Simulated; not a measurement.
What PBE and B3LYP cost for C2H9BSSi

C2H9BSSi (SMILES B[SiH](C)SC) has 14 atoms, and is taken here as neutral and with spin multiplicity 1. A geometry optimisation at the B3LYP-D4/def2-SVP level (123 basis functions) needed 82 s, on 2 threads of an Arm Neoverse V2. Every run below took under five minutes.

Neighbour distances at the start include: Si–S 2.22 Å, C–S 1.83 Å, Si–C 1.86 Å, B–Si 1.87 Å. Geometry optimisations, run with an electronic-structure code.

Method    Basis                     Energy (hartree)  Dipole (D)  Wall time  Hardware
PBE       cc-pVDZ (123 functions)   −793.68069        2.43        67 s       2 threads, Arm Neoverse V1
B3LYP-D4  def2-SVP (123 functions)  −793.93553        2.44        82 s       2 threads, Arm Neoverse V2
PBE0-D4   STO-3G (42 functions)     −784.82693        2.97        43 s       1 thread, AMD EPYC 9R45 (Zen 5)

No ratio to PBE/cc-pVDZ is drawn for B3LYP-D4/def2-SVP or PBE0-D4/STO-3G, since the runs differ in hardware and settings.

The B3LYP-D4/def2-SVP run was launched with:
    dft run input.yaml --threads 2 --pin off --max-ram 3072MiB --backend cpu --events-out ev --progress --plain --runs-dir out

Times are wall-clock times, each measured once on a shared host, where other jobs can slow it. The program was a development build of December 2026, and later builds may differ in speed. Unless noted, its times include a search for a lower state from other starts. Results belong to these settings; their convergence is not shown here.
